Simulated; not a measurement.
# Timings for C2H5AlSi: PBE, CCSD(T) and more

C2H5AlSi has 9 atoms, and is taken here as neutral and with spin multiplicity 1. A run at the CCSD(T)/def2-TZVPP level (216 basis functions) finished in 72 s, on 2 threads of an Arm Neoverse V1. Every run below took under five minutes.

Neighbour distances include: Al–Si 2.45 Å, Si–C 1.72 Å, Al–C 1.95 to 2.16 Å, C–C 1.39 Å. No bond of normal length joins C2H3AlSi and H2, which come within 2.04 Å. Single points, run with an electronic-structure code. Settings: def2-TZVPP (216 functions). Each one ran with 2 threads of an Arm Neoverse V1.

| Method | Energy (hartree) | Correlation energy (hartree) | HOMO–LUMO gap (eV) | Wall time | Notes |
| --- | --- | --- | --- | --- | --- |
| PBE-D4 | −610.68613 | – | – | 3.1 s |  |
| r²SCAN-D4 | −610.96877 | – | – | 7.0 s |  |
| B3LYP-D4 | −611.12458 | – | – | 3.9 s |  |
| PBE0-D4 | −610.73738 | – | 4.96 | 4.2 s |  |
| ωB97M-V | −610.98485 | – | – | 15 s |  |
| CCSD(T) | −610.00328 | −0.61023 | – | 72 s | 12 frozen orbitals |

With matching settings and hardware, r²SCAN-D4 took about 2.3 times as long as PBE-D4, ωB97M-V about 4.7 times and CCSD(T) about 23 times.

The CCSD(T) run was launched with `dft run in.yaml --threads 2 --pin off --events-out ev --progress --plain --max-ram 4352MiB`.

Times are wall-clock times, each measured once on a host shared with other jobs, which makes it rough. The times of the program are those of a development build of December 2026. Unless noted, its times include a search for a lower state from other starts. Results belong to these settings; their convergence is not shown here.
